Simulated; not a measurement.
# C22H20OS: results and run times by method

C22H20OS has 44 atoms, and is taken here with a charge of +1 and with spin multiplicity 2. A run at the PBE0-D4/def2-TZVP level (870 basis functions) took 11 s, on one NVIDIA H100 GPU and 2 threads of an AMD EPYC 7R13 (Zen 3). Every run below took under a minute.

Neighbour distances: C–S 1.80 to 1.83 Å, C–O 1.22 Å, C–C 1.37 to 1.54 Å, C–H 1.10 to 1.11 Å. Single points, computed with an electronic-structure code. Settings: def2-TZVP (870 functions); unrestricted; no search from other starts; density fitting. Hardware for each run: one NVIDIA H100 GPU and 2 threads of an AMD EPYC 7R13 (Zen 3).
- PBE-D4 (started from an earlier run): 11 s; energy −1322.66389 hartree
- PBE0-D4: 11 s; energy −1322.76230 hartree
- r²SCANh-D4 (started from an earlier run): 26 s; energy −1323.37196 hartree

No ratio to PBE-D4 is drawn for PBE0-D4 or r²SCANh-D4, because of different settings or a start from an earlier run.

The PBE0-D4 run was launched with `dft run in.yaml --threads 2 --pin off --events-out ev --progress --plain --max-ram 32768MiB --backend cuda --devices 0, --max-vram 18GiB`.

Each time is the wall time of a single run on a host shared with other jobs, which makes it rough. Other jobs may have used the GPU too. The program was a development build of December 2026, and later builds may differ in speed. Results belong to these settings; their convergence is not shown here.
